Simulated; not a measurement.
The cost of calculations on C18H18

C18H18 has 36 atoms, and is taken here with a charge of −1 and with spin multiplicity 2. A run at the PBE0-D4/def2-TZVP level (666 basis functions) took 9.0 s, on one NVIDIA H100 GPU and 2 threads of an AMD EPYC 7R13 (Zen 3). Every run below took under ten seconds.

Neighbour distances: C–C 1.22 to 1.54 Å, C–H 1.08 to 1.11 Å. Single points, run with an electronic-structure code. Settings: def2-TZVP (666 functions); unrestricted; no search from other starts; density fitting. Each run used one NVIDIA H100 GPU and 2 threads of an AMD EPYC 7R13 (Zen 3).

Method      Energy (hartree)  Wall time  Notes
PBE-D4      −696.05160        7.5 s      started from an earlier run
PBE0-D4     −696.11500        9.0 s
r²SCANh-D4  −696.49563        9.0 s      started from an earlier run

No ratio to PBE-D4 is drawn for PBE0-D4 or r²SCANh-D4, because of different settings or a start from an earlier run. The highest filled level lies above zero in at least one run, where the extra charge is then held only by the finite basis.

The PBE0-D4 run was launched with:
    dft run in.yaml --threads 2 --pin off --events-out ev --progress --plain --max-ram 32768MiB --backend cuda --devices 0, --max-vram 18GiB

Each time is the wall time of a single run on a shared host, where other jobs can slow it. Other jobs may have used the GPU too. The times of the program are those of a development build of December 2026. Results belong to these settings; their convergence is not shown here.
